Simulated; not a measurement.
C3H10FHfNO at 11 levels of theory: results, times and hardware

C3H10FHfNO has 17 atoms, and is taken here as neutral and with spin multiplicity 1. A run at the CCSD(T)/def2-TZVPP level (382 basis functions) needed 14 s, on one NVIDIA H100 GPU and 2 threads of an AMD EPYC 7R13 (Zen 3). Every run below took under a minute.

Neighbour distances include: Hf–F 1.93 Å, Hf–O 1.93 Å, Hf–N 2.02 Å, Hf–C 2.23 to 3.13 Å. Single points, run with an electronic-structure code. Settings: core potential. Each run used one NVIDIA H100 GPU and 2 threads of an AMD EPYC 7R13 (Zen 3).

Method     Basis                       Energy (hartree)  Correlation energy (hartree)  HOMO–LUMO gap (eV)  Dipole (D)  Wall time  Notes
BLYP-D4    def2-TZVPP (382 functions)  −398.41649        –                             4.45                –           3.1 s
revPBE-D4  def2-TZVPP (382 functions)  −398.48727        –                             4.58                –           2.5 s
B97M-V     def2-TZVPP (382 functions)  −398.46076        –                             4.90                –           4.4 s
r²SCAN-D4  def2-TZVPP (382 functions)  −398.36274        –                             5.09                2.08        4.2 s      also forces
HSE06-D4   def2-TZVPP (382 functions)  −398.10465        –                             5.76                –           4.4 s
LC-ωPBE    def2-TZVPP (382 functions)  −398.33563        –                             10.92               –           3.1 s
PBE0-D4    def2-TZVPP (382 functions)  −398.12453        –                             6.50                –           2.4 s
B2PLYP     def2-TZVPP (382 functions)  −398.15753        –                             –                   –           3.8 s      6 frozen orbitals
MP2        def2-QZVPP (723 functions)  −397.72020        −1.70946                      –                   –           6.5 s      6 frozen orbitals
RPA@PBE    def2-TZVPP (382 functions)  −398.36404        −2.46632                      –                   –           10 s       6 frozen orbitals
CCSD(T)    def2-TZVPP (382 functions)  −397.66136        −1.66786                      –                   –           14 s       6 frozen orbitals

No ratio to BLYP-D4/def2-TZVPP is drawn for the higher levels, because of different settings or a GPU on a shared host.

The CCSD(T)/def2-TZVPP run was launched with:
    dft run in.yaml --threads 2 --pin off --events-out ev --progress --plain --max-ram 22528MiB --backend cuda --devices 0, --max-vram 18GiB

Each time is the wall time of a single run on a shared host, where other jobs can slow it. Other jobs may have used the GPU too. The program was a development build of December 2026, and later builds may differ in speed. Unless noted, its times include a search for a lower state from other starts. Results belong to these settings; their convergence is not shown here.
